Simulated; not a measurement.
# How long does CCSD(T) take for C5H5FOS?

C5H5FOS (SMILES COc1sccc1F) has 13 atoms, and is taken here as neutral and with spin multiplicity 1. A run at the CCSD(T)/def2-SVP level (141 basis functions) finished in 62 s, on 2 threads of an Arm Neoverse V1. Every run below took under five minutes.

Neighbour distances include: C–S 1.73 to 1.74 Å, C–F 1.34 Å, C–O 1.34 to 1.41 Å, C–C 1.36 to 1.42 Å. Single points, run with an electronic-structure code. Hardware for each run: 2 threads of an Arm Neoverse V1.

| Method | Basis | Energy (hartree) | Correlation energy (hartree) | Wall time | Notes |
| --- | --- | --- | --- | --- | --- |
| MP2 | def2-TZVPP (329 functions) | −765.63696 | −1.45187 | 19 s | 12 frozen orbitals |
| CCSD(T) | def2-SVP (141 functions) | −764.85568 | −1.24200 | 62 s | 12 frozen orbitals |

No cost ratio is given, since the runs differ in settings.

Another geometry was used too. Neighbour distances include: C–S 1.73 to 1.74 Å, C–F 1.35 Å, C–O 1.34 to 1.41 Å, C–C 1.35 to 1.41 Å. Single point, computed with an electronic-structure code. Settings: def2-SVP (141 functions); no search from other starts. r²SCAN-D4 took 3.6 s on 2 threads of an Arm Neoverse V1. Result: energy −766.13558 hartree, HOMO–LUMO gap 4.33 eV.

The CCSD(T)/def2-SVP run was launched with `dft run input.yaml --threads 2 --pin off --max-ram 5220MiB --events-out events.jsonl --progress --plain --runs-dir runs`.

Times are wall-clock times, each measured once on a shared host, where other jobs can slow it. The program was a development build of December 2026, and later builds may differ in speed. Unless noted, its times include a search for a lower state from other starts. Results belong to these settings; their convergence is not shown here.
